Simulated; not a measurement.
# Timings for SiH2Br: PBE, CCSD(T) and more

SiH2Br has 4 atoms, and is taken here with a charge of +1 and with spin multiplicity 1. A run at the CCSD(T)/def2-TZVPP level (118 basis functions) finished in 4.2 s, on 2 threads of an Intel Xeon Platinum 8488C (Sapphire Rapids). Every run below took under ten seconds.

Neighbour distances: Si–Br 2.48 Å, Br–H 1.44 Å, Si–H 1.52 Å. Single points, computed with an electronic-structure code. Settings: def2-TZVPP (118 functions). Each one ran with 2 threads of an Intel Xeon Platinum 8488C (Sapphire Rapids).

| Method | Energy (hartree) | Correlation energy (hartree) | HOMO–LUMO gap (eV) | Wall time | Notes |
| --- | --- | --- | --- | --- | --- |
| PBE-D4 | −2863.97186 | – | – | 0.60 s |  |
| r²SCAN-D4 | −2864.45603 | – | – | 1.1 s |  |
| B3LYP-D4 | −2864.56215 | – | – | 0.80 s |  |
| PBE0-D4 | −2864.08454 | – | 4.71 | 0.85 s |  |
| ωB97M-V | −2864.34053 | – | – | 2.6 s |  |
| CCSD(T) | −2862.60918 | −0.41485 | – | 4.2 s | 14 frozen orbitals |

At the same numerical settings on the same kind of machine, ωB97M-V took about 2.4 times as long as r²SCAN-D4, and CCSD(T) about 3.8 times. No ratio to r²SCAN-D4 is drawn for B3LYP-D4 or PBE0-D4, because of a very short run.

The CCSD(T) run was launched with `dft run in.yaml --threads 2 --pin off --events-out ev --progress --plain --max-ram 4352MiB`.

Times are wall-clock times, each measured once on a host shared with other jobs, which makes it rough. The times of the program are those of a development build of December 2026. Unless noted, its times include a search for a lower state from other starts. The results hold for the settings shown, and need not be converged.
